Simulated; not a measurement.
# Timings for BSiNH5OCl: PBE, CCSD(T) and more

BSiNH5OCl (SMILES N[SiH2]B(O)Cl) has 10 atoms, and is taken here as neutral and with spin multiplicity 1. A run at the CCSD(T)/def2-TZVPP level (247 basis functions) needed 3.4 min, on 4 threads of an Arm Neoverse N1. Every run below took under five minutes.

Neighbour distances include: B–Cl 1.79 Å, Si–N 1.73 Å, B–Si 2.03 Å, B–O 1.34 Å. Single points, computed with an electronic-structure code. Each run used 4 threads of an Arm Neoverse N1.

| Method | Basis | Energy (hartree) | Correlation energy (hartree) | HOMO–LUMO gap (eV) | Dipole (D) | Wall time | Notes |
| --- | --- | --- | --- | --- | --- | --- | --- |
| PBE-D4 | def2-TZVPP (247 functions) | −907.21079 | – | 3.90 | 1.50 | 3.8 s | also forces |
| r²SCAN-D4 | def2-TZVPP (247 functions) | −907.59386 | – | 4.43 | 1.48 | 7.5 s | also forces |
| PBE0-D4 | def2-TZVPP (247 functions) | −907.28602 | – | 6.19 | – | 4.7 s |  |
| ωB97M-V | def2-TZVPP (247 functions) | −907.63132 | – | 10.46 | 1.52 | 17 s | also forces |
| ωB97X-V | def2-TZVPP (247 functions) | −907.57075 | – | 10.79 | – | 12 s |  |
| B2PLYP | def2-TZVPP (247 functions) | −907.36562 | – | – | – | 8.5 s | 13 frozen orbitals |
| MP2 | def2-QZVPP (461 functions) | −906.51372 | −0.93208 | – | – | 29 s | 13 frozen orbitals |
| CCSD(T) | def2-TZVPP (247 functions) | −906.49622 | −0.94388 | – | – | 3.4 min | 13 frozen orbitals |

On like hardware and at like settings, r²SCAN-D4/def2-TZVPP took about 2.0 times as long as PBE-D4/def2-TZVPP, and ωB97M-V/def2-TZVPP about 4.5 times. No ratio to PBE-D4/def2-TZVPP is drawn for the other higher levels, since the runs differ in settings.

The CCSD(T)/def2-TZVPP run was launched with `dft run in.yaml --threads 4 --pin off --events-out ev --progress --plain --max-ram 10444MiB`.

Times are wall-clock times, each measured once on a host shared with other jobs, which makes it rough. The times of the program are those of a development build of December 2026. Unless noted, its times include a search for a lower state from other starts. Results belong to these settings; their convergence is not shown here.
